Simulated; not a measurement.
The calculation's input:

```
crystal:
  lattice:
    - [0.0, 2.9285779689, 2.9285779689]
    - [2.9285779689, 0.0, 2.9285779689]
    - [2.9285779689, 2.9285779689, 0.0]
  atoms:
    - { symbol: Th, position: [0.5, 0.5, 0.5] }
    - { symbol: P, position: [0.0, 0.0, 0.0] }
basis:
  ecutwfc: 420
  ecutrho_ratio: 4
kpoints:
  mp_grid: { grid: [6, 6, 6] }
hamiltonian:
  xc: pbe
scf:
  occupations: { method: gaussian, width: 0.05 }
output:
  forces: true
  stress: true
  eigenvalues: true
```

Below, planes, directions and counts refer to the conventional cell (a = 5.86 Å, b = 5.86 Å, c = 5.86 Å, α = 90.00°, β = 90.00°, γ = 90.00°).

Space group Fm-3m; started from the rocksalt prototype; computed without spin polarisation.

These are results of DFT PBE, scalar-relativistic, plane waves, PAW, not measurements.

[The picture that belongs here is missing.]

ThP. Isosurface of the electron localisation function at 0.75 (blue), seen along the c axis. Only the valence region is drawn (cores and ρ < 0.01 e/Å³ removed). Sticks mark near contacts.

In a PAW calculation such maps are meaningful between the atoms, not at the nuclei.

**What do the ELF domains correspond to?**

The ELF exceeds this value in four regions wrapped around P (the valence shell of each), counted in one cell of 8 atoms. Regions shared between cells count once. Along the contacts the grid gives the following. Th–P (2.93 Å): the ELF peaks at about 0.80 in the valence shell of P, 0.9 Å from its nucleus, and drops to about 0.25 between the two atoms: no shared electron pair shows on this line.

Time and hardware: a run of the PBE single point behind this (2 atoms in its input) took 0.64 s (wall time) on 4 threads of Arm Neoverse N1, with a peak memory of 0.31 GiB. Command: `dft run input.yaml --threads 4 --pin off --max-ram 8192MiB --backend cpu --events-out ev --progress --plain --runs-dir out`. The host was shared, so the time is rough. The program was a development build.
